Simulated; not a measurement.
C7H6N2 at 3 levels of theory: results, times and hardware

C7H6N2 (SMILES C#Cc1nc[nH]c1C=C) has 15 atoms, and is taken here as neutral and with spin multiplicity 1. A run at the CCSD(T)/def2-SVP level (156 basis functions) took 2.6 min, on 2 threads of an Intel Xeon at 2.5 GHz (Skylake/Cascade Lake). Every run below took under five minutes.

Neighbour distances: C–N 1.32 to 1.38 Å, C–C 1.23 to 1.44 Å, N–H 1.02 Å, C–H 1.08 to 1.10 Å. Single points, computed with an electronic-structure code. Each one ran with 2 threads of an Intel Xeon at 2.5 GHz (Skylake/Cascade Lake).

Method   Basis                       Energy (hartree)  Correlation energy (hartree)  Wall time  Notes
MP2      def2-TZVPP (363 functions)  −379.00201        −1.49276                      69 s       9 frozen orbitals
CCSD(T)  def2-SVP (156 functions)    −378.41877        −1.32849                      2.6 min    9 frozen orbitals

No cost ratio is given, since the runs differ in settings.

Another geometry was used too. Neighbour distances: C–N 1.30 to 1.37 Å, C–C 1.20 to 1.43 Å, N–H 1.01 Å, C–H 1.05 to 1.08 Å. Single point, computed with an electronic-structure code. Settings: def2-SVP (156 functions); no search from other starts. r²SCAN-D4 took 7.2 s on 2 threads of an Intel Xeon at 2.5 GHz (Skylake/Cascade Lake). Result: energy −379.27369 hartree, HOMO–LUMO gap 3.53 eV.

The CCSD(T)/def2-SVP run was launched with:
    dft run input.yaml --threads 2 --pin off --max-ram 5220MiB --events-out events.jsonl --progress --plain --runs-dir runs

Each time is the wall time of a single run on a host shared with other jobs, which makes it rough. The program was a development build of December 2026, and later builds may differ in speed. Unless noted, its times include a search for a lower state from other starts. The results hold for the settings shown, and need not be converged.
